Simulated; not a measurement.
# The cost of calculations on C3HGe

C3HGe (SMILES C#C[C]#[Ge-]) has 5 atoms, and is taken here with a charge of −1 and with spin multiplicity 3, which need not be its ground state. A run at the PBE0/def2-TZVPD level (174 basis functions) needed 27 s, on 2 threads of an Arm Neoverse V1. Every run below took under a minute.

Neighbour distances: Ge–C 1.73 Å, C–C 1.24 to 1.36 Å, C–H 1.07 Å. Single point, computed with an electronic-structure code. Settings: def2-TZVPD (174 functions); unrestricted. PBE0 took 27 s on 2 threads of an Arm Neoverse V1. Result: energy −2191.40376 hartree.

Another geometry was used too. Neighbour distances: Ge–C 1.74 Å, C–C 1.23 to 1.33 Å, C–H 1.06 Å. Single point, run with an electronic-structure code. Settings: def2-SVPD (106 functions); unrestricted; no search from other starts. r²SCAN-D4 took 40 s on 2 threads of an Arm Neoverse V1. Result: energy −2191.35526 hartree.

The PBE0/def2-TZVPD run was launched with `dft run input.yaml --threads 2 --pin off --max-ram 4350MiB --events-out events.jsonl --progress --plain --runs-dir runs`.

Times are wall-clock times, each measured once on a shared host, where other jobs can slow it. The times of the program are those of a development build of December 2026. Unless noted, its times include a search for a lower state from other starts. The results hold for the settings shown, and need not be converged.
